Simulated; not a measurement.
# The cost of calculations on Sc3N3

Sc3N3 has 6 atoms, and is taken here as neutral and with spin multiplicity 1. A run at the CCSD(T)/def2-SVP level (135 basis functions) took 27 s, on 4 threads of an Arm Neoverse V2, building on an earlier run.

Neighbour distances: Sc–Sc 3.32 Å, Sc–N 1.88 Å. Single points, run with an electronic-structure code. Settings: no search from other starts; started from an earlier run. Hardware for each run: 4 threads of an Arm Neoverse V2.
- PBE-D4 (def2-TZVP, 228 functions; also forces): 4.1 s; energy −2445.71159 hartree, HOMO–LUMO gap 1.36 eV, dipole 0.01 D
- r²SCAN-D4 (def2-TZVP, 228 functions): 7.5 s; energy −2446.34947 hartree, HOMO–LUMO gap 1.90 eV
- B3LYP-D4 (def2-TZVP, 228 functions): 5.5 s; energy −2446.57270 hartree, HOMO–LUMO gap 2.74 eV
- PBE0-D4 (def2-TZVP, 228 functions): 7.0 s; energy −2445.75633 hartree, HOMO–LUMO gap 3.23 eV
- B2PLYP (def2-TZVP, 228 functions; 18 frozen orbitals): 9.0 s; energy −2445.91174 hartree
- CCSD(T) (def2-SVP, 135 functions; 18 frozen orbitals): 27 s; energy −2443.46177 hartree, correlation energy −1.26258 hartree

No ratio to PBE-D4/def2-TZVP is drawn for the higher levels, since the runs differ in settings.

The CCSD(T)/def2-SVP run was launched with `dft run in.yaml --threads 4 --pin off --events-out ev --progress --plain --max-ram 4787MiB`.

Each time is the wall time of a single run on a shared host, where other jobs can slow it. The times of the program are those of a development build of December 2026. The results hold for the settings shown, and need not be converged.
